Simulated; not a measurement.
# The cost of calculations on C6H22N4SiSn

C6H22N4SiSn has 34 atoms, and is taken here as neutral and with spin multiplicity 1. A run at the CCSD(T)/def2-SVP level (294 basis functions) needed 35 s, on one NVIDIA H100 GPU and 2 threads of an AMD EPYC 7R13 (Zen 3), building on an earlier run. Every run below took under a minute.

Neighbour distances include: Sn–N 2.06 to 2.07 Å, Si–N 1.75 Å, C–N 1.45 Å, Si–H 1.50 to 1.51 Å. Single points, computed with an electronic-structure code. Settings: no search from other starts. Hardware for each run: one NVIDIA H100 GPU and 2 threads of an AMD EPYC 7R13 (Zen 3).

| Method | Basis | Energy (hartree) | Correlation energy (hartree) | HOMO–LUMO gap (eV) | Dipole (D) | Wall time | Notes |
| --- | --- | --- | --- | --- | --- | --- | --- |
| PBE-D4 | def2-SVP (294 functions) | −963.49589 | – | 3.05 | – | 4.4 s | core potential; started from an earlier run |
| r²SCAN-D4 | def2-TZVP (529 functions) | −964.64686 | – | 3.39 | 1.32 | 8.5 s | density fitting; core potential; started from an earlier run; also forces |
| HF | STO-3G (108 functions) | −6701.18713 | – | 15.24 | – | 3.3 s |  |
| B3LYP-D4 | def2-TZVP (529 functions) | −965.02307 | – | 4.70 | – | 6.0 s | density fitting; core potential; started from an earlier run |
| PBE0-D4 | def2-SVP (294 functions) | −963.59606 | – | 5.34 | – | 6.0 s | core potential; started from an earlier run |
| MP2 | def2-TZVP (529 functions) | −962.57224 | −2.31771 | – | – | 6.5 s | 19 frozen orbitals; core potential; started from an earlier run |
| RPA@PBE | def2-TZVP (529 functions) | −963.85133 | −3.74841 | – | – | 11 s | 19 frozen orbitals; core potential; started from an earlier run |
| CCSD(T) | def2-SVP (294 functions) | −961.61124 | −1.97711 | – | – | 35 s | 19 frozen orbitals; core potential; started from an earlier run |

No ratio to PBE-D4/def2-SVP is drawn for the higher levels, because of different settings or a start from an earlier run.

The CCSD(T)/def2-SVP run was launched with `dft run in.yaml --threads 2 --pin off --events-out ev --progress --plain --max-ram 32768MiB --backend cuda --devices 0, --max-vram 18GiB`.

Each time is the wall time of a single run on a shared host, where other jobs can slow it. Other jobs may have used the GPU too. The times of the program are those of a development build of December 2026. The results hold for the settings shown, and need not be converged.
